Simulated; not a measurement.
# Timings for CH4SeZn: HF and r²SCAN

CH4SeZn has 7 atoms, and is taken here as neutral and with spin multiplicity 1. A run at the r²SCAN-D4/def2-SVP level (97 basis functions) finished in 2.5 s, on 2 threads of an Arm Neoverse V1. Every run below took under ten seconds.

Neighbour distances: Zn–Se 1.60 Å, C–Se 1.29 Å, Zn–C 2.24 Å, Se–H 1.31 to 1.33 Å. Single points, computed with an electronic-structure code. Hardware for each run: 2 threads of an Arm Neoverse V1.

| Method | Basis | Energy (hartree) | Wall time | Notes |
| --- | --- | --- | --- | --- |
| r²SCAN-D4 | def2-SVP (97 functions) | −4219.38518 | 2.5 s | no search from other starts |
| HF | STO-3G (45 functions) | −4168.54142 | 3.9 s |  |

No ratio is drawn from the two times, since the runs differ in settings.

The r²SCAN-D4/def2-SVP run was launched with `dft run input.yaml --threads 2 --pin off --max-ram 4350MiB --events-out events.jsonl --progress --plain --runs-dir runs`.

Times are wall-clock times, each measured once on a host shared with other jobs, which makes it rough. The times of the program are those of a development build of December 2026. Unless noted, its times include a search for a lower state from other starts. Results belong to these settings; their convergence is not shown here.
